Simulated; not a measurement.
# The cost of calculations on BN2

BN2 has 3 atoms, and is taken here as neutral and with spin multiplicity 4, which need not be its ground state. A run at the CCSD(T)/def2-TZVPP level (93 basis functions) needed 1.6 s, on 4 threads of an Arm Neoverse V2, building on an earlier run.

Neighbour distances: N–N 1.34 Å, B–N 1.44 Å. Single points, computed with an electronic-structure code. Settings: unrestricted. Each run used 4 threads of an Arm Neoverse V2.

| Method | Basis | Energy (hartree) | Correlation energy (hartree) | Wall time | Notes |
| --- | --- | --- | --- | --- | --- |
| BLYP-D4 | def2-TZVP (93 functions) | −134.16781 | – | 0.50 s | no search from other starts; started from an earlier run |
| PBE-D4 | def2-TZVP (93 functions) | −134.03321 | – | 0.50 s | no search from other starts; started from an earlier run |
| r²SCAN-D4 | def2-TZVP (93 functions) | −134.12243 | – | 1.1 s | no search from other starts; started from an earlier run |
| HF | 6-31G (27 functions) | −133.30888 | – | 0.10 s | no search from other starts |
| B3LYP-D4 | 6-31G (27 functions) | −134.06821 | – | 0.25 s | no search from other starts |
| BHLYP-D4 | def2-TZVP (93 functions) | −134.11087 | – | 0.60 s | no search from other starts; started from an earlier run |
| PBE0-D4 | def2-TZVP (93 functions) | −134.02972 | – | 0.65 s | started from an earlier run |
| PBE-QIDH | def2-TZVP (93 functions) | −133.99768 | – | 0.80 s | 3 frozen orbitals; no search from other starts; started from an earlier run |
| MP2 | def2-TZVP (93 functions) | −133.87134 | −0.41984 | 0.30 s | 3 frozen orbitals; no search from other starts; started from an earlier run |
| RPA@PBE | def2-TZVP (93 functions) | −134.10481 | −0.68659 | 0.65 s | 3 frozen orbitals; no search from other starts; started from an earlier run |
| CCSD(T) | def2-TZVPP (93 functions) | −133.90676 | −0.45526 | 1.6 s | 3 frozen orbitals; no search from other starts; started from an earlier run |

No ratio to PBE-D4/def2-TZVP is drawn for the higher levels, because of different settings or a start from an earlier run.

The CCSD(T)/def2-TZVPP run was launched with `dft run in.yaml --threads 4 --pin off --events-out ev --progress --plain --max-ram 3916MiB`.

Times are wall-clock times, each measured once on a host shared with other jobs, which makes it rough. The program was a development build of December 2026, and later builds may differ in speed. Unless noted, its times include a search for a lower state from other starts. The results hold for the settings shown, and need not be converged.
